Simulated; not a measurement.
# What PBE and HSE06 cost for CdSb2Se3Br2

The system is a crystal of composition CdSb2Se3Br2. A run at the HSE06 level (16 atoms, 4×4×2 k mesh) needed 6.0 min, on one NVIDIA H100 GPU and 2 threads of an AMD EPYC 7R13 (Zen 3). Every run below took under ten minutes.

Cell: 16 atoms, space group C2/m, edges of 10.751, 10.751 and 12.228 Å, angles of 118.8°, 118.8° and 21.6°, 28.35 Å³ per atom. Single points with forces, stress and bands on a path, computed with an electronic-structure code. Settings: no spin polarisation. Each one ran with one NVIDIA H100 GPU and 2 threads of an AMD EPYC 7R13 (Zen 3).
- PBE (plane waves to 420 eV with PAW; 6×6×4 mesh): 19 s; gap 1.10 eV, pressure 2.1 GPa, largest force 0.294 eV/Å
- r²SCAN (plane waves to 500 eV with PAW; 6×6×4 mesh; also fields on a grid): 17 s; gap 1.35 eV, pressure 0.9 GPa, largest force 0.038 eV/Å
- HSE06 (plane waves to 420 eV with PAW; 4×4×2 mesh): 6.0 min; gap 1.70 eV, pressure 0.5 GPa, largest force 0.227 eV/Å
- PBE0 (plane waves to 420 eV with PAW; 4×4×2 mesh): 6.4 min; gap 2.30 eV, pressure 0.4 GPa, largest force 0.245 eV/Å

No ratio to PBE is drawn for r²SCAN, HSE06 or PBE0, since the runs differ in settings.

Starting cell: 16 atoms, space group C2/m, edges of 10.642, 10.642 and 12.071 Å, angles of 118.7°, 118.7° and 21.9°, 27.76 Å³ per atom. Relaxation of cell and atoms, run with an electronic-structure code. Settings: plane waves to 500 eV with PAW; a 6×6×2 k mesh; no spin polarisation. r²SCAN+rVV10 took 75 s on one NVIDIA H100 GPU and 2 threads of an AMD EPYC 7R13 (Zen 3). Result: relaxed volume 28.35 Å³/atom, gap 1.38 eV.

Each time is the wall time of a single run on a host shared with other jobs, which makes it rough. Other jobs may have used the GPU too. The times of the program are those of a development build of December 2026. Gaps are read on the k mesh, which can miss the band edges. Results belong to these settings; their convergence is not shown here.
